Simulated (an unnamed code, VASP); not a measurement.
# What HSE06 cost for CdSiP2

The system is a periodic cell of composition CdSiP2. A run at the HSE06 level (24 atoms, 1×1×1 shifted k mesh) needed 14 min in VASP, with 1 MPI rank on an Intel Xeon Platinum 8488C (Sapphire Rapids).

Cell: 24 atoms, space group I-42d, edges of 6.595, 6.595 and 19.786 Å, angles of 129.3°, 129.3° and 74.5°, 20.91 Å³ per atom. Single point with forces and stress, computed with VASP 6.6.1. Settings: plane waves to 400 eV with PAW (Cd, P, Si); a 1×1×1 shifted k mesh; no spin polarisation; symmetry off. HSE06 (PRECFOCK = Fast) took 14 min with 1 MPI rank on an Intel Xeon Platinum 8488C (Sapphire Rapids). Result: pressure 1.8 GPa, largest force 0.507 eV/Å.

The forces show that the atoms are well away from equilibrium. The time of HSE06 includes a first step with PBE, which took 2.4 min. A busy host probably lengthened the run of HSE06.

The cell is the same as above. Single point with forces, stress, populations and analysis of states, computed with the unnamed code. Settings: plane waves to 420 eV with PAW; a 1×1×1 shifted k mesh; no spin polarisation; symmetry off. PBEsol result: gap 2.18 eV, largest force 0.270 eV/Å.

Each step of the HSE06 run was launched with `mpirun -np 1 vasp_std > vasp.out`.

Times are wall-clock times, each measured once on a shared host, where other jobs can slow it. Gaps are read on the k mesh, which can miss the band edges. The 1×1×1 mesh is coarse, and a denser one would cost more. The results hold for the settings shown, and need not be converged.
